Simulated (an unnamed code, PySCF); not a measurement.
# The cost of calculations on C3H8BS

C3H8BS (SMILES C=C[BH2-]SC) has 13 atoms, and is taken here with a charge of −1 and with spin multiplicity 1. A run at the r²SCAN/def2-QZVPD level (595 basis functions) finished in 11 s in the unnamed code, on 4 threads of an Arm Neoverse V2.

Neighbour distances include: C–S 1.82 Å, B–S 1.98 Å, C–C 1.32 Å, B–C 1.60 Å. Single point, run with PySCF 2.14.0 (with in-house routines). Settings: ma-def2-SVP (134 functions); density fitting; continuum solvent, 1,4-dioxane; M06-2X. Result: energy −541.93526 hartree, HOMO–LUMO gap 6.51 eV.

Neighbour distances include: C–S 1.82 Å, B–S 1.98 Å, C–C 1.32 Å, B–C 1.60 Å. Single point with forces, run with the unnamed code. Settings: def2-QZVPD (595 functions). r²SCAN took 11 s on 4 threads of an Arm Neoverse V2. Result: energy −542.17520 hartree, HOMO–LUMO gap 3.44 eV.

The r²SCAN/def2-QZVPD run was launched with `dft run input.yaml --threads 4 --pin off --max-ram 10800MiB --backend cpu --events-out ev --progress --plain --runs-dir out`.

Times are wall-clock times, each measured once on a shared host, where other jobs can slow it. The unnamed code was a development build of December 2026, and later builds may differ in speed. Unless noted, its times include a search for a lower state from other starts. Results belong to these settings; their convergence is not shown here.
